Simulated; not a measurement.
# The cost of calculations on CH2GeNSb

CH2GeNSb (SMILES [CH]1=[Ge]2[NH][Sb]12) has 6 atoms, and is taken here as neutral and with spin multiplicity 1. A run at the r²SCAN-D4/def2-SVP level (96 basis functions) finished in 3.3 s, on 1 thread of an Intel Xeon Platinum 8488C (Sapphire Rapids).

Neighbour distances include: Ge–Sb 2.84 Å, Sb–N 2.03 Å, C–Sb 2.02 Å, Ge–N 1.90 Å. Single points, run with an electronic-structure code. Each one ran with 1 thread of an Intel Xeon Platinum 8488C (Sapphire Rapids).

| Method | Basis | Energy (hartree) | Wall time | Notes |
| --- | --- | --- | --- | --- |
| r²SCAN-D4 | def2-SVP (96 functions) | −2410.95604 | 3.3 s | no search from other starts; core potential |
| HF | STO-3G (57 functions) | −8395.33815 | 1.8 s |  |

No cost ratio is given, since the runs differ in settings.

The r²SCAN-D4/def2-SVP run was launched with `dft run input.yaml --threads 1 --pin off --max-ram 2610MiB --events-out events.jsonl --progress --plain --runs-dir runs`.

Each time is the wall time of a single run on a host shared with other jobs, which makes it rough. The program was a development build of December 2026, and later builds may differ in speed. Unless noted, its times include a search for a lower state from other starts. Results belong to these settings; their convergence is not shown here.
